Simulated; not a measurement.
# C4H7FO3Si at 3 levels of theory: results, times and hardware

C4H7FO3Si (SMILES CC(=O)C(F)=CO[SiH2]O) has 16 atoms, and is taken here as neutral and with spin multiplicity 1. A run at the CCSD(T)/def2-SVP level (165 basis functions) finished in 97 s, on 4 threads of an Arm Neoverse V1. Every run below took under five minutes.

Neighbour distances include: Si–O 1.66 to 1.72 Å, C–F 1.37 Å, C–O 1.23 to 1.34 Å, C–C 1.36 to 1.52 Å. Single points, computed with an electronic-structure code. Hardware for each run: 4 threads of an Arm Neoverse V1.

| Method | Basis | Energy (hartree) | Correlation energy (hartree) | Wall time | Notes |
| --- | --- | --- | --- | --- | --- |
| MP2 | def2-TZVPP (388 functions) | −770.48964 | −1.70918 | 18 s | 13 frozen orbitals |
| CCSD(T) | def2-SVP (165 functions) | −769.54622 | −1.45299 | 97 s | 13 frozen orbitals |

No cost ratio is given, since the runs differ in settings.

Another geometry was used too. Neighbour distances include: Si–O 1.61 to 1.65 Å, C–F 1.36 Å, C–O 1.21 to 1.32 Å, C–C 1.34 to 1.50 Å. Single point, computed with an electronic-structure code. Settings: def2-SVP (165 functions); no search from other starts. r²SCAN-D4 took 2.9 s on 4 threads of an Arm Neoverse V1. Result: energy −770.96315 hartree.

The CCSD(T)/def2-SVP run was launched with `dft run input.yaml --threads 4 --pin off --max-ram 7830MiB --events-out events.jsonl --progress --plain --runs-dir runs`.

Each time is the wall time of a single run on a shared host, where other jobs can slow it. The program was a development build of December 2026, and later builds may differ in speed. Unless noted, its times include a search for a lower state from other starts. Results belong to these settings; their convergence is not shown here.
